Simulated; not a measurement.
SiHS2 at 6 levels of theory: results, times and hardware

SiHS2 has 4 atoms, and is taken here as neutral and with spin multiplicity 2. A run at the CCSD(T)/def2-TZVPP level (140 basis functions) finished in 41 s, on 2 threads of an Arm Neoverse V1.

Neighbour distances: S–S 2.05 Å, Si–S 2.24 to 2.35 Å, S–H 1.35 Å. Single points, computed with an electronic-structure code. Settings: def2-TZVPP (140 functions); unrestricted. Hardware for each run: 2 threads of an Arm Neoverse V1.

Method     Energy (hartree)  Correlation energy (hartree)  Wall time  Notes
PBE-D4     −1086.00095       –                             3.0 s
r²SCAN-D4  −1086.39694       –                             9.0 s
B3LYP-D4   −1086.53421       –                             3.8 s
PBE0-D4    −1086.08453       –                             4.0 s
ωB97M-V    −1086.41358       –                             17 s
CCSD(T)    −1085.07671       −0.50262                      41 s       15 frozen orbitals

No ratio to PBE-D4 is drawn for the higher levels, because of different settings or searches for a lower state.

The CCSD(T) run was launched with:
    dft run in.yaml --threads 2 --pin off --events-out ev --progress --plain --max-ram 4352MiB

Each time is the wall time of a single run on a shared host, where other jobs can slow it. The program was a development build of December 2026, and later builds may differ in speed. Unless noted, its times include a search for a lower state from other starts. The results hold for the settings shown, and need not be converged.
